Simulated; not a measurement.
# The cost of calculations on SiO2

SiO2 has 3 atoms, and is taken here with a charge of −1 and with spin multiplicity 2. A run at the CCSD(T)/def2-TZVPPD level (128 basis functions) took 16 s, on 4 threads of an Intel Xeon at 2.5 GHz, building on an earlier run. Every run below took under a minute.

Neighbour distances: Si–O 1.73 Å, O–O 1.50 Å. Single points, run with an electronic-structure code. Settings: unrestricted; no search from other starts; started from an earlier run. Each one ran with 4 threads of an Intel Xeon at 2.5 GHz.
- PBE-D4 (def2-TZVPD, 123 functions; also forces): 2.7 s; energy −439.66653 hartree
- r²SCAN-D4 (def2-TZVPD, 123 functions): 3.7 s; energy −439.85592 hartree
- HF (def2-TZVPD, 123 functions): 2.5 s; energy −438.63927 hartree
- PBE0-D4 (def2-TZVPD, 123 functions): 1.8 s; energy −439.67218 hartree
- r²SCANh-D4 (def2-TZVPD, 123 functions): 4.5 s; energy −439.84035 hartree
- CCSD(T) (def2-TZVPPD, 128 functions; 7 frozen orbitals): 16 s; energy −439.25371 hartree, correlation energy −0.61428 hartree

No ratio to PBE-D4/def2-TZVPD is drawn for the higher levels, since the runs differ in settings. The highest filled level lies above zero in at least one run, where the extra charge is then held only by the finite basis.

The CCSD(T)/def2-TZVPPD run was launched with `dft run in.yaml --threads 4 --pin off --events-out ev --progress --plain --max-ram 3916MiB`.

Times are wall-clock times, each measured once on a host shared with other jobs, which makes it rough. The program was a development build of December 2026, and later builds may differ in speed. The results hold for the settings shown, and need not be converged.
